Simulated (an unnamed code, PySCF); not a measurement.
What r²SCAN cost for C4H7ClSSi

C4H7ClSSi (SMILES CSCC#C[SiH2]Cl) has 14 atoms, and is taken here as neutral and with spin multiplicity 1.

Neighbour distances include: Si–Cl 2.03 Å, C–S 1.81 to 1.84 Å, Si–C 1.84 Å, C–C 1.21 to 1.44 Å. Single points, run with the unnamed code. Hardware for each run: 4 threads of an Arm Neoverse V2.

Method     Basis                     Energy (hartree)  Wall time  Notes
r²SCAN-D4  def2-SVP (145 functions)  −1303.85622       2.2 s      no search from other starts
HF         STO-3G (54 functions)     −1287.06118       0.22 s

No ratio is drawn from the two times, since the runs differ in settings.

Neighbour distances include: Si–Cl 2.03 Å, C–S 1.81 to 1.84 Å, Si–C 1.84 Å, C–C 1.21 to 1.44 Å. NMR calculation, run with PySCF 2.14.0 (with in-house routines). Settings: pcSseg-1 (175 functions); density fitting; PBE0. Result: mean C shielding 124.6 ppm, mean H shielding 28.30 ppm, HOMO–LUMO gap 6.04 eV.

The r²SCAN-D4/def2-SVP run was launched with:
    dft run input.yaml --threads 4 --pin off --max-ram 7830MiB --events-out events.jsonl --progress --plain --runs-dir runs

Each time is the wall time of a single run on a shared host, where other jobs can slow it. The unnamed code was a development build of December 2026, and later builds may differ in speed. Unless noted, its times include a search for a lower state from other starts. Results belong to these settings; their convergence is not shown here.
